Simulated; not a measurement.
# How long does CCSD(T) take for C7H4ClN?

C7H4ClN (SMILES C=C1C(Cl)=CC=C1C#N) has 13 atoms, and is taken here as neutral and with spin multiplicity 1. A run at the CCSD(T)/def2-SVP level (150 basis functions) finished in 40 s, on 4 threads of an Arm Neoverse V1. Every run below took under a minute.

Neighbour distances: C–Cl 1.72 Å, C–N 1.18 Å, C–C 1.35 to 1.48 Å, C–H 1.10 Å. Single points, run with an electronic-structure code. Each run used 4 threads of an Arm Neoverse V1.
- MP2 (def2-TZVPP, 346 functions; 13 frozen orbitals): 13 s; energy −782.87577 hartree, correlation energy −1.46178 hartree
- CCSD(T) (def2-SVP, 150 functions; 13 frozen orbitals): 40 s; energy −782.18657 hartree, correlation energy −1.28872 hartree

No cost ratio is given, since the runs differ in settings.

Another geometry was used too. Neighbour distances: C–Cl 1.70 Å, C–N 1.15 Å, C–C 1.33 to 1.47 Å, C–H 1.07 to 1.08 Å. Single point, computed with an electronic-structure code. Settings: def2-SVP (150 functions); no search from other starts. r²SCAN-D4 took 2.2 s on 4 threads of an Arm Neoverse V1. Result: energy −783.43940 hartree.

The CCSD(T)/def2-SVP run was launched with `dft run input.yaml --threads 4 --pin off --max-ram 7830MiB --events-out events.jsonl --progress --plain --runs-dir runs`.

Each time is the wall time of a single run on a host shared with other jobs, which makes it rough. The program was a development build of December 2026, and later builds may differ in speed. Unless noted, its times include a search for a lower state from other starts. The results hold for the settings shown, and need not be converged.
